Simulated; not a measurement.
# Timings for C16H10: PBE and PBE0

C16H10 has 26 atoms, and is taken here with a charge of −1 and with spin multiplicity 2. A run at the PBE0-D4/def2-SVP level (274 basis functions) took 20 s, on 4 threads of an Arm Neoverse V2. Every run below took under a minute.

Neighbour distances: C–C 1.38 to 1.48 Å, C–H 1.10 Å. Single points, run with an electronic-structure code. Settings: def2-SVP (274 functions); unrestricted; no search from other starts. Each one ran with 4 threads of an Arm Neoverse V2.
- PBE-D4 (started from an earlier run): 11 s; energy −614.53527 hartree
- PBE0-D4: 20 s; energy −614.57852 hartree

No ratio is drawn from the two times, since the runs differ in settings. The highest filled level lies above zero in at least one run, where the extra charge is then held only by the finite basis.

The PBE0-D4 run was launched with `dft run in.yaml --threads 4 --pin off --events-out ev --progress --plain --max-ram 6963MiB`.

Times are wall-clock times, each measured once on a host shared with other jobs, which makes it rough. The program was a development build of December 2026, and later builds may differ in speed. Results belong to these settings; their convergence is not shown here.
